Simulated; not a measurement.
# C3H5N at 6 levels of theory: results, times and hardware

C3H5N has 9 atoms, and is taken here as neutral and with spin multiplicity 1. A run at the CCSD(T)/def2-TZVPP level (194 basis functions) took 76 s, on 2 threads of an Arm Neoverse V1. Every run below took under five minutes.

Neighbour distances: C–N 1.31 to 1.36 Å, C–C 1.32 Å, N–H 1.02 Å, C–H 1.08 to 1.09 Å. Single points, computed with an electronic-structure code. Settings: def2-TZVPP (194 functions). Hardware for each run: 2 threads of an Arm Neoverse V1.

| Method | Energy (hartree) | Correlation energy (hartree) | HOMO–LUMO gap (eV) | Wall time | Notes |
| --- | --- | --- | --- | --- | --- |
| PBE-D4 | −171.80609 | – | – | 2.2 s |  |
| r²SCAN-D4 | −171.91503 | – | – | 4.4 s |  |
| B3LYP-D4 | −172.03276 | – | – | 2.9 s |  |
| PBE0-D4 | −171.80793 | – | 4.24 | 2.9 s |  |
| ωB97M-V | −171.93037 | – | – | 9.0 s |  |
| CCSD(T) | −171.64521 | −0.76933 | – | 76 s | 4 frozen orbitals |

With matching settings and hardware, r²SCAN-D4 took about 2.0 times as long as PBE-D4, ωB97M-V about 4.2 times and CCSD(T) about 35 times.

The CCSD(T) run was launched with `dft run in.yaml --threads 2 --pin off --events-out ev --progress --plain --max-ram 4352MiB`.

Times are wall-clock times, each measured once on a host shared with other jobs, which makes it rough. The program was a development build of December 2026, and later builds may differ in speed. Unless noted, its times include a search for a lower state from other starts. Results belong to these settings; their convergence is not shown here.
